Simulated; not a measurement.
# Timings for C2H5FO2: LDA, CCSD(T) and more

C2H5FO2 (SMILES COC(O)F) has 10 atoms, and is taken here as neutral and with spin multiplicity 1. A run at the CCSD(T)/def2-TZVPP level (225 basis functions) finished in 2.0 min, on 4 threads of an Arm Neoverse V1. Every run below took under five minutes.

Neighbour distances: C–F 1.36 Å, C–O 1.37 to 1.41 Å, O–H 0.97 Å, C–H 1.09 to 1.10 Å. Single points, run with an electronic-structure code. Hardware for each run: 4 threads of an Arm Neoverse V1.

| Method | Basis | Energy (hartree) | Correlation energy (hartree) | HOMO–LUMO gap (eV) | Dipole (D) | Wall time | Notes |
| --- | --- | --- | --- | --- | --- | --- | --- |
| LDA | def2-TZVPP (225 functions) | −327.21366 | – | 7.14 | – | 0.95 s |  |
| BLYP-D4 | def2-TZVPP (225 functions) | −329.58977 | – | 6.99 | – | 1.7 s |  |
| B97M-V | def2-TZVPP (225 functions) | −329.56638 | – | 7.92 | – | 6.5 s |  |
| r²SCAN-D4 | def2-TZVPP (225 functions) | −329.48976 | – | 8.26 | 2.10 | 3.5 s | also forces |
| HSE06-D4 | def2-TZVPP (225 functions) | −329.29049 | – | 8.92 | – | 2.3 s |  |
| PBE0-D4 | def2-TZVPP (225 functions) | −329.30599 | – | 9.70 | – | 2.1 s |  |
| ωB97X-V | def2-TZVPP (225 functions) | −329.54463 | – | 14.11 | – | 5.5 s |  |
| PBE-QIDH | def2-TZVPP (225 functions) | −329.25865 | – | – | – | 4.1 s | 5 frozen orbitals |
| MP2 | def2-QZVPP (435 functions) | −329.11511 | −1.14943 | – | – | 16 s | 5 frozen orbitals |
| RPA@PBE | def2-TZVPP (225 functions) | −329.54545 | −1.65477 | – | – | 4.1 s | 5 frozen orbitals |
| CCSD(T) | def2-TZVPP (225 functions) | −329.07656 | −1.12579 | – | – | 2.0 min | 5 frozen orbitals |

With matching settings and hardware, PBE-QIDH/def2-TZVPP took about 2.4 times as long as BLYP-D4/def2-TZVPP, RPA@PBE/def2-TZVPP about 2.4 times and CCSD(T)/def2-TZVPP about 71 times. No ratio to BLYP-D4/def2-TZVPP is drawn for r²SCAN-D4/def2-TZVPP or MP2/def2-QZVPP, since the runs differ in settings.

The CCSD(T)/def2-TZVPP run was launched with `dft run in.yaml --threads 4 --pin off --events-out ev --progress --plain --max-ram 10444MiB`.

Each time is the wall time of a single run on a shared host, where other jobs can slow it. The times of the program are those of a development build of December 2026. Unless noted, its times include a search for a lower state from other starts. Results belong to these settings; their convergence is not shown here.
